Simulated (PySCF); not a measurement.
# Timings for C5H4F: BLYP and PBE0

C5H4F (SMILES C=Cc1[cH+]c1F) has 10 atoms, and is taken here with a charge of +1 and with spin multiplicity 1. An NMR calculation at the PBE0/pcSseg-1 level (122 basis functions) took 7.6 s in PySCF, on 1 thread of an Arm Neoverse V2. Every run below took under a minute.

Neighbour distances: C–F 1.27 Å, C–C 1.35 to 1.41 Å, C–H 1.07 to 1.08 Å. NMR calculations, run with PySCF 2.14.0 (with in-house routines). Settings: density fitting. Hardware for each run: 1 thread of an Arm Neoverse V2.
- BLYP (pcJ-1, 202 functions): 15 s; mean C shielding 18.1 ppm, mean H shielding 23.59 ppm, HOMO–LUMO gap 3.90 eV
- PBE0 (pcSseg-1, 122 functions; also field gradients): 7.6 s; mean C shielding 26.7 ppm, mean H shielding 23.24 ppm, HOMO–LUMO gap 5.90 eV

No cost ratio is given, since the runs differ in settings.

Times are wall-clock times, each measured once on a host shared with other jobs, which makes it rough. Results belong to these settings; their convergence is not shown here.
